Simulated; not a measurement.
# How long does r²SCAN take for Al4SbN3?

The system is a crystal of composition Al4SbN3. A run at the r²SCAN level (8 atoms, 12×12×2 k mesh) needed 9.5 s, on 4 threads of an Arm Neoverse V2. Every run below took under a minute.

Cell: 8 atoms, space group P3m1, edges of 3.098, 3.098 and 13.997 Å, angles of 90°, 90° and 120°, 14.55 Å³ per atom. Single points with forces, stress and bands on a path, computed with an electronic-structure code. Settings: a 12×12×2 k mesh; no spin polarisation. Each one ran with 4 threads of an Arm Neoverse V2.

| Method | Basis | Gap (eV) | Pressure (GPa) | Largest force (eV/Å) | Wall time |
| --- | --- | --- | --- | --- | --- |
| PBE | PAW, 420 eV | none | 2.8 | 0.239 | 6.8 s |
| r²SCAN | PAW, 500 eV | none | 0.0 | 0.004 | 9.5 s |

No ratio is drawn from the two times, since the runs differ in settings.

Starting cell: 8 atoms, space group P3m1, edges of 3.120, 3.120 and 13.927 Å, angles of 90°, 90° and 120°, 14.68 Å³ per atom. Relaxation of cell and atoms, run with an electronic-structure code. Settings: plane waves to 500 eV with PAW; a 12×12×2 k mesh; no spin polarisation. r²SCAN took 49 s on 4 threads of an Arm Neoverse V2. Result: relaxed volume 14.55 Å³/atom, no gap.

The r²SCAN (single point) run was launched with `dft run input.yaml --threads 4 --pin off --max-ram 6451MiB --backend cpu --events-out ev --progress --plain --runs-dir out`.

Times are wall-clock times, each measured once on a shared host, where other jobs can slow it. The times of the program are those of a development build of December 2026. The results hold for the settings shown, and need not be converged.
